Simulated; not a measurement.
# The cost of calculations on Si108C107N

The system is a supercell of composition Si108C107N with a charge of +1 per cell. A run at the HSE06 level (216 atoms, 1×1×1 shifted k mesh) finished in 1.8 min, on one NVIDIA GB200 GPU and 8 threads of an Arm Neoverse V2. Every run below took under five minutes.

Cell: 216 atoms, edges of 13.071 Å, angles of 90°, 10.34 Å³ per atom. Single point with forces, populations and analysis of states, run with an electronic-structure code. Settings: plane waves to 420 eV with PAW; a 1×1×1 shifted k mesh; no spin polarisation; symmetry off. HSE06 took 1.8 min on one NVIDIA GB200 GPU and 8 threads of an Arm Neoverse V2. Result: gap 2.77 eV, largest force 0.027 eV/Å.

Starting cell: 216 atoms, edges of 13.071 Å, angles of 90°, 10.34 Å³ per atom. Its atoms' positions may differ from those above. Relaxation of the atoms, computed with an electronic-structure code. Further output: populations. Settings: plane waves to 420 eV with PAW; a 1×1×1 shifted k mesh; no spin polarisation; symmetry off. PBEsol took 6.6 s on one NVIDIA GB200 GPU and 8 threads of an Arm Neoverse V2. Result: gap 1.77 eV.

The HSE06 run was launched with `dft run in.yaml --threads 8 --pin off --max-ram 118750MiB --runs-dir r --events-out ev --progress --plain --backend cuda --devices 0, --max-vram 170GiB`.

Each time is the wall time of a single run on a shared host, where other jobs can slow it. Other jobs may have used the GPU too. The program was a development build of December 2026, and later builds may differ in speed. Gaps lie between the cell's highest filled and lowest empty level on the k mesh. Results belong to these settings; their convergence is not shown here.
